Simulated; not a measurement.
# C4H6BClO2: results and run times by method

C4H6BClO2 (SMILES C[B-]1(Cl)OC=CC=[O+]1) has 14 atoms, and is taken here as neutral and with spin multiplicity 1. A run at the CCSD(T)/def2-SVP level (146 basis functions) finished in 40 s, on 4 threads of an Arm Neoverse V1. Every run below took under a minute.

Neighbour distances include: B–Cl 1.86 Å, C–O 1.27 Å, B–O 1.52 Å, C–C 1.38 Å. Single points, run with an electronic-structure code. Each one ran with 4 threads of an Arm Neoverse V1.

| Method | Basis | Energy (hartree) | Correlation energy (hartree) | HOMO–LUMO gap (eV) | Dipole (D) | Wall time | Notes |
| --- | --- | --- | --- | --- | --- | --- | --- |
| BLYP-D4 | def2-TZVPP (343 functions) | −791.69666 | – | 2.82 | – | 4.5 s |  |
| revPBE-D4 | def2-TZVPP (343 functions) | −791.63163 | – | 2.88 | – | 4.5 s |  |
| B97M-V | def2-TZVPP (343 functions) | −791.63534 | – | 3.42 | – | 18 s |  |
| r²SCAN-D4 | def2-TZVPP (343 functions) | −791.57149 | – | 3.24 | 5.16 | 9.5 s | also forces |
| HSE06-D4 | def2-TZVPP (343 functions) | −791.22701 | – | 4.23 | – | 7.5 s |  |
| PBE0-D4 | def2-TZVPP (343 functions) | −791.25277 | – | 5.01 | – | 7.5 s |  |
| r²SCANh-D4 | def2-TZVPP (343 functions) | −791.55209 | – | 4.05 | – | 10 s |  |
| B2PLYP | def2-TZVPP (343 functions) | −791.38417 | – | – | – | 15 s | 12 frozen orbitals |
| MP2 | def2-TZVPP (343 functions) | −790.50858 | −1.39575 | – | – | 11 s | 12 frozen orbitals |
| RPA@PBE | def2-TZVPP (343 functions) | −791.24607 | −2.22663 | – | – | 13 s | 12 frozen orbitals |
| CCSD(T) | def2-SVP (146 functions) | −789.78089 | −1.20224 | – | – | 40 s | 12 frozen orbitals |

At the same numerical settings on the same kind of machine, B2PLYP/def2-TZVPP took about 3.3 times as long as BLYP-D4/def2-TZVPP, MP2/def2-TZVPP about 2.4 times and RPA@PBE/def2-TZVPP about 2.9 times. No ratio to BLYP-D4/def2-TZVPP is drawn for r²SCAN-D4/def2-TZVPP or CCSD(T)/def2-SVP, since the runs differ in settings.

The CCSD(T)/def2-SVP run was launched with `dft run in.yaml --threads 4 --pin off --events-out ev --progress --plain --max-ram 11315MiB`.

Each time is the wall time of a single run on a host shared with other jobs, which makes it rough. The times of the program are those of a development build of December 2026. Unless noted, its times include a search for a lower state from other starts. Results belong to these settings; their convergence is not shown here.
